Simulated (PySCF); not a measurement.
C5H5NOS: results and run times by method

C5H5NOS (SMILES N#CC1SCCC1=O) has 13 atoms, and is taken here as neutral and with spin multiplicity 1. An NMR calculation at the PBE0/pcSseg-1 level (168 basis functions) finished in 21 s in PySCF, on 1 thread of an Arm Neoverse V1. Every run below took under a minute.

Neighbour distances include: C–S 1.83 Å, C–O 1.19 Å, C–N 1.14 Å, C–C 1.44 to 1.54 Å. NMR calculations, computed with PySCF 2.14.0 (with in-house routines). Settings: density fitting. Each run used 1 thread of an Arm Neoverse V1.

Method     Basis                     Mean C shielding (ppm)  Mean H shielding (ppm)  HOMO–LUMO gap (eV)  Wall time  Notes
BP86       cc-pVDZ (141 functions)   111.4                   28.69                   3.40                26 s
BHandHLYP  pcSseg-1 (168 functions)  95.3                    28.49                   8.19                21 s       continuum solvent, acetone; also field gradients
PBE0       pcSseg-1 (168 functions)  98.4                    28.59                   5.78                21 s       also field gradients

No ratio to BP86/cc-pVDZ is drawn for BHandHLYP/pcSseg-1 or PBE0/pcSseg-1, since the runs differ in settings.

Times are wall-clock times, each measured once on a host shared with other jobs, which makes it rough. The results hold for the settings shown, and need not be converged.
